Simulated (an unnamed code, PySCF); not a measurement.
The cost of calculations on C6H8P2

C6H8P2 (SMILES CCc1cpccp1) has 16 atoms, and is taken here as neutral and with spin multiplicity 1.

Neighbour distances: C–P 1.74 to 1.75 Å, C–C 1.37 to 1.53 Å, C–H 1.09 Å. Single points, run with the unnamed code. Each one ran with 4 threads of an Arm Neoverse V2.

Method     Basis                     Energy (hartree)  Wall time  Notes
r²SCAN-D4  def2-SVP (160 functions)  −915.56444        2.2 s      no search from other starts
HF         STO-3G (56 functions)     −902.88275        0.24 s

No cost ratio is given, since the runs differ in settings.

Neighbour distances: C–P 1.74 to 1.75 Å, C–C 1.37 to 1.53 Å, C–H 1.09 Å. NMR calculation with field gradients and a triplet excitation, run with PySCF 2.14.0 (with in-house routines). Settings: pcSseg-1 (190 functions); density fitting; PBE0. Result: mean C shielding 60.7 ppm, mean H shielding 26.77 ppm, HOMO–LUMO gap 4.61 eV.

The r²SCAN-D4/def2-SVP run was launched with:
    dft run input.yaml --threads 4 --pin off --max-ram 7830MiB --events-out events.jsonl --progress --plain --runs-dir runs

Each time is the wall time of a single run on a host shared with other jobs, which makes it rough. The times of the unnamed code are those of a development build of December 2026. Unless noted, its times include a search for a lower state from other starts. The results hold for the settings shown, and need not be converged.
